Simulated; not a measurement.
Timings for AlGe2H5: HF and r²SCAN

AlGe2H5 has 8 atoms, and is taken here as neutral and with spin multiplicity 1. A run at the r²SCAN-D4/def2-SVP level (107 basis functions) finished in 1.0 s, on 2 threads of an Intel Xeon 6975P-C (Granite Rapids).

Neighbour distances: Ge–Ge 2.52 Å, Al–Ge 2.65 Å, Ge–H 1.64 Å, Al–H 1.55 to 1.74 Å. Single points, computed with an electronic-structure code. Each one ran with 2 threads of an Intel Xeon 6975P-C (Granite Rapids).

Method     Basis                     Energy (hartree)  HOMO–LUMO gap (eV)  Wall time  Notes
r²SCAN-D4  def2-SVP (107 functions)  −4398.72370       1.69                1.0 s      no search from other starts
HF         STO-3G (50 functions)     −4345.25818       –                   0.22 s

No ratio is drawn from the two times, since the runs differ in settings.

The r²SCAN-D4/def2-SVP run was launched with:
    dft run input.yaml --threads 2 --pin off --max-ram 4350MiB --events-out events.jsonl --progress --plain --runs-dir runs

Times are wall-clock times, each measured once on a host shared with other jobs, which makes it rough. The times of the program are those of a development build of December 2026. Unless noted, its times include a search for a lower state from other starts. The results hold for the settings shown, and need not be converged.
